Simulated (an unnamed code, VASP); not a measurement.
# Cs2GeBr6 at 2 levels of theory: results, times and hardware

The system is a crystal of composition Cs2GeBr6. A run at the PBE0 level (9 atoms, 2×2×2 k mesh) needed 6.4 min in VASP, with 1 MPI rank on an Intel Xeon Platinum 8488C (Sapphire Rapids).

Cell: 9 atoms, space group Fm-3m, edges of 7.535 Å, angles of 60°, 33.61 Å³ per atom. Single point with forces and stress, computed with VASP 6.6.1. Settings: plane waves to 410 eV with PAW (Br, Cs_sv, Ge_d); a 2×2×2 k mesh; no spin polarisation. PBE0 (PRECFOCK = Fast) took 6.4 min with 1 MPI rank on an Intel Xeon Platinum 8488C (Sapphire Rapids). Result: gap 2.95 eV, pressure 1.8 GPa, largest force 0.303 eV/Å.

The time of PBE0 includes a first step with PBE, which took 32 s.

Another cell: 9 atoms, space group Fm-3m, edges of 7.542 Å, angles of 60°, 33.70 Å³ per atom. Single point with forces, stress, bands on a path, DOS, Bader charges, populations and fields on a grid, computed with the unnamed code. Settings: plane waves to 500 eV with PAW; a 4×4×4 k mesh; no spin polarisation; started from an earlier run; r²SCAN. Result: gap 1.44 eV, pressure 1.7 GPa, largest force 0.489 eV/Å.

Each step of the PBE0 run was launched with `mpirun -np 1 vasp_std > vasp.out`.

Times are wall-clock times, each measured once on a host shared with other jobs, which makes it rough. Gaps are read on the k mesh, which can miss the band edges. The results hold for the settings shown, and need not be converged.
